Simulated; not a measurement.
# How long does HSE06 take for LaSn7O16?

The system is a supercell of composition LaSn7O16 with a charge of +1 per cell. A run at the HSE06 level (24 atoms, 1×1×1 shifted k mesh) finished in 32 s, on 8 threads of an Arm Neoverse V1, building on an earlier run.

Cell: 24 atoms, edges of 6.827, 6.827 and 6.476 Å, angles of 90°, 12.58 Å³ per atom. Single points with forces, run with an electronic-structure code. Settings: a 1×1×1 shifted k mesh; no spin polarisation. Each one ran with 8 threads of an Arm Neoverse V1.
- LDA (plane waves to 420 eV with PAW (an earlier set)): 2.4 s; gap 0.15 eV, largest force 0.256 eV/Å
- PBE (plane waves to 550 eV with PAW (an earlier set)): 3.0 s; gap 0.15 eV, largest force 0.020 eV/Å
- r²SCAN (plane waves to 500 eV with PAW (an earlier set)): 4.8 s; gap 0.16 eV, largest force 0.400 eV/Å
- HSE06 (plane waves to 420 eV with PAW (an earlier set); started from an earlier run; also populations and analysis of states): 32 s; gap 0.68 eV, largest force 0.389 eV/Å

No ratio to PBE is drawn for r²SCAN or HSE06, since the runs differ in settings. The gap is 0.53 eV wider with HSE06 than with LDA. At one k point in this cell, the results of HSE06 may be off.

The HSE06 run was launched with `dft run input.yaml --threads 8 --pin off --max-ram 18841MiB --backend cpu --events-out ev --progress --plain --runs-dir out`.

Times are wall-clock times, each measured once on a host shared with other jobs, which makes it rough. The times of the program are those of a development build of December 2026. Gaps lie between the cell's highest filled and lowest empty level on the k mesh. The 1×1×1 mesh is coarse, and a denser one would cost more. The results hold for the settings shown, and need not be converged.
